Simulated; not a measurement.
# The cost of calculations on CFLiO2

CFLiO2 has 5 atoms, and is taken here as neutral and with spin multiplicity 1. A run at the CCSD(T)/def2-TZVPP level (143 basis functions) finished in 44 s, on 1 thread of an Arm Neoverse V1. Every run below took under a minute.

Neighbour distances: C–F 1.36 Å, C–O 1.26 Å, Li–O 1.87 Å, Li–C 2.07 Å. Single points, computed with an electronic-structure code. Hardware for each run: 1 thread of an Arm Neoverse V1.

| Method | Basis | Energy (hartree) | Correlation energy (hartree) | HOMO–LUMO gap (eV) | Dipole (D) | Wall time | Notes |
| --- | --- | --- | --- | --- | --- | --- | --- |
| PBE0 | def2-TZVPD (174 functions) | −295.83198 | – | 7.27 | 5.66 | 6.0 s | also forces |
| CCSD(T) | def2-TZVPP (143 functions) | −295.64367 | −0.93710 | – | – | 44 s | 4 frozen orbitals |

No ratio is drawn from the two times, since the runs differ in settings.

Another geometry was used too. Neighbour distances: C–F 1.35 Å, C–O 1.22 Å, Li–O 1.84 Å, Li–C 2.03 Å. Single point, run with an electronic-structure code. Settings: def2-SVP (65 functions); no search from other starts. r²SCAN-D4 took 1.6 s on 1 thread of an Arm Neoverse V1. Result: energy −295.65399 hartree.

The CCSD(T)/def2-TZVPP run was launched with `dft run input.yaml --threads 1 --pin off --max-ram 2610MiB --events-out events.jsonl --progress --plain --runs-dir runs`.

Times are wall-clock times, each measured once on a shared host, where other jobs can slow it. The times of the program are those of a development build of December 2026. Unless noted, its times include a search for a lower state from other starts. The results hold for the settings shown, and need not be converged.
